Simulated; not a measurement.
# C16H8 at 6 levels of theory: results, times and hardware

C16H8 (SMILES C1#CC=CC#CC=CC#CC=CC#CC=C1) has 24 atoms, and is taken here as neutral and with spin multiplicity 1. A run at the MP2/def2-SVP level (264 basis functions) finished in 24 s, on 4 threads of an Arm Neoverse V2, building on an earlier run.

Neighbour distances: C–C 1.23 to 1.41 Å, C–H 1.10 Å. Single points, computed with an electronic-structure code. Settings: no search from other starts. Each run used 4 threads of an Arm Neoverse V2.
- PBE-D4 (def2-SVP, 264 functions; started from an earlier run): 4.4 s; energy −613.03545 hartree, HOMO–LUMO gap 1.70 eV
- r²SCAN-D4 (def2-TZVP, 544 functions; started from an earlier run; also forces): 29 s; energy −614.08619 hartree, HOMO–LUMO gap 1.86 eV
- HF (6-31G, 160 functions): 2.8 s; energy −610.03357 hartree, HOMO–LUMO gap 8.33 eV
- B3LYP-D4 (6-31G, 160 functions): 4.2 s; energy −614.12929 hartree, HOMO–LUMO gap 2.96 eV
- PBE0-D4 (def2-SVP, 264 functions; started from an earlier run): 9.5 s; energy −613.05585 hartree, HOMO–LUMO gap 3.20 eV
- MP2 (def2-SVP, 264 functions; 16 frozen orbitals; started from an earlier run): 24 s; energy −611.81329 hartree, correlation energy −2.02778 hartree

With matching settings and hardware, B3LYP-D4/6-31G took about 1.5 times as long as HF/6-31G. No ratio to HF/6-31G is drawn for PBE0-D4/def2-SVP or MP2/def2-SVP, since the runs differ in settings.

The MP2/def2-SVP run was launched with `dft run in.yaml --threads 4 --pin off --events-out ev --progress --plain --max-ram 6963MiB`.

Times are wall-clock times, each measured once on a shared host, where other jobs can slow it. The program was a development build of December 2026, and later builds may differ in speed. Results belong to these settings; their convergence is not shown here.
